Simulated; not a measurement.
# RuF6 at 3 levels of theory: results, times and hardware

RuF6 has 7 atoms, and is taken here with a charge of +1 and with spin multiplicity 4, which need not be its ground state. A run at the PBE0-D4/def2-TZVP level (226 basis functions) took 32 s, on 4 threads of an Arm Neoverse V1.

Neighbour distances: Ru–F 1.84 Å. Single points, computed with an electronic-structure code. Settings: def2-TZVP (226 functions); unrestricted; no search from other starts; core potential. Each run used 4 threads of an Arm Neoverse V1.
- PBE-D4 (started from an earlier run): 35 s; energy −693.23318 hartree
- r²SCAN-D4 (started from an earlier run): 40 s; energy −693.53040 hartree
- PBE0-D4: 32 s; energy −693.05499 hartree

No ratio to PBE-D4 is drawn for r²SCAN-D4 or PBE0-D4, because of different settings or a start from an earlier run.

The PBE0-D4 run was launched with `dft run in.yaml --threads 4 --pin off --events-out ev --progress --plain --max-ram 4787MiB`.

Times are wall-clock times, each measured once on a host shared with other jobs, which makes it rough. The times of the program are those of a development build of December 2026. Results belong to these settings; their convergence is not shown here.
